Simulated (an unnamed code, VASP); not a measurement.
# Timings for MoPd3As4: r²SCAN

The system is a crystal of composition MoPd3As4. A relaxation of cell and atoms at the r²SCAN+rVV10 level (8 atoms, 4×6×4 k mesh) needed 4.0 min in the unnamed code, on 4 threads of an Arm Neoverse V1.

Starting cell: 8 atoms, space group Pm, edges of 5.865, 3.487 and 6.391 Å, angles of 90°, 16.34 Å³ per atom. Relaxation of cell and atoms, run with the unnamed code. Settings: plane waves to 500 eV with PAW; a 4×6×4 k mesh; no spin polarisation. r²SCAN+rVV10 took 4.0 min on 4 threads of an Arm Neoverse V1. Result: relaxed volume 16.60 Å³/atom, no gap.

Starting cell: 8 atoms, space group P1, edges of 5.893, 3.492 and 6.354 Å, angles of 89.3°, 88.1° and 90.9°, 16.33 Å³ per atom. Relaxation of cell and atoms, computed with VASP 6.6.1. Settings: plane waves to 600 eV with PAW (As, Mo_sv, Pd); a 4×6×4 k mesh; no spin polarisation; PBEsol, with 1 MPI rank on an Intel Xeon. Result: relaxed volume 16.37 Å³/atom, no gap.

The r²SCAN+rVV10 run was launched with `dft run input.yaml --threads 4 --pin off --max-ram 4608MiB --backend cpu --events-out ev --progress --plain --runs-dir out`.

Times are wall-clock times, each measured once on a host shared with other jobs, which makes it rough. The unnamed code was a development build of December 2026, and later builds may differ in speed. The results hold for the settings shown, and need not be converged.
